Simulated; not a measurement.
# How long does PBE0 take for Sn3Ge5?

Sn3Ge5 has 8 atoms, and is taken here as neutral and with spin multiplicity 1. A run at the PBE0-D4/def2-TZVP level (390 basis functions) took 63 s, on 4 threads of an Arm Neoverse V1, building on an earlier run. Every run below took under five minutes.

Neighbour distances: Sn–Sn 3.08 to 3.14 Å, Sn–Ge 2.72 to 3.23 Å, Ge–Ge 2.43 to 2.68 Å. Single points, run with an electronic-structure code. Settings: def2-TZVP (390 functions); no search from other starts; core potential; started from an earlier run. Hardware for each run: 4 threads of an Arm Neoverse V1.

| Method | Energy (hartree) | HOMO–LUMO gap (eV) | Dipole (D) | Wall time | Notes |
| --- | --- | --- | --- | --- | --- |
| PBE-D4 | −11026.67063 | 1.20 | 0.61 | 18 s | also forces |
| r²SCAN-D4 | −11028.37885 | 1.35 | – | 35 s |  |
| PBE0-D4 | −11026.91815 | 2.39 | – | 63 s |  |

No ratio to PBE-D4 is drawn for r²SCAN-D4 or PBE0-D4, since the runs differ in settings.

The PBE0-D4 run was launched with `dft run in.yaml --threads 4 --pin off --events-out ev --progress --plain --max-ram 6963MiB`.

Times are wall-clock times, each measured once on a shared host, where other jobs can slow it. The times of the program are those of a development build of December 2026. The results hold for the settings shown, and need not be converged.
